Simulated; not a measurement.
# The cost of calculations on In2H2F4

In2H2F4 (SMILES [F][InH-]1[F+][InH-]([F])[F+]1) has 8 atoms, and is taken here as neutral and with spin multiplicity 1. A geometry optimisation at the PBE0-D4/def2-TZVP level (236 basis functions) needed 63 s, on 4 threads of an Arm Neoverse V1. Every run below took under five minutes.

Neighbour distances: In–F 1.94 to 2.22 Å, In–H 1.65 Å. Single points, run with an electronic-structure code. Each one ran with 2 threads of an Intel Xeon Platinum 8375C (Ice Lake).

| Method | Basis | Energy (hartree) | HOMO–LUMO gap (eV) | Wall time | Notes |
| --- | --- | --- | --- | --- | --- |
| r²SCAN-D4 | def2-SVP (118 functions) | −780.63558 | 5.88 | 1.7 s | no search from other starts; core potential |
| HF | STO-3G (76 functions) | −11759.18330 | – | 1.4 s |  |

No cost ratio is given, since the runs differ in settings.

Neighbour distances at the start: In–F 1.94 to 2.23 Å, In–H 1.65 Å. Geometry optimisation, run with an electronic-structure code. Settings: def2-TZVP (236 functions); core potential. PBE0-D4 took 63 s on 4 threads of an Arm Neoverse V1. Result: energy −780.81251 hartree, dipole 5.06 D.

The PBE0-D4/def2-TZVP run was launched with `dft run in.yaml --threads 4 --pin off --events-out ev --progress --plain --max-ram 10444MiB`.

Each time is the wall time of a single run on a host shared with other jobs, which makes it rough. The times of the program are those of a development build of December 2026. Unless noted, its times include a search for a lower state from other starts. Results belong to these settings; their convergence is not shown here.
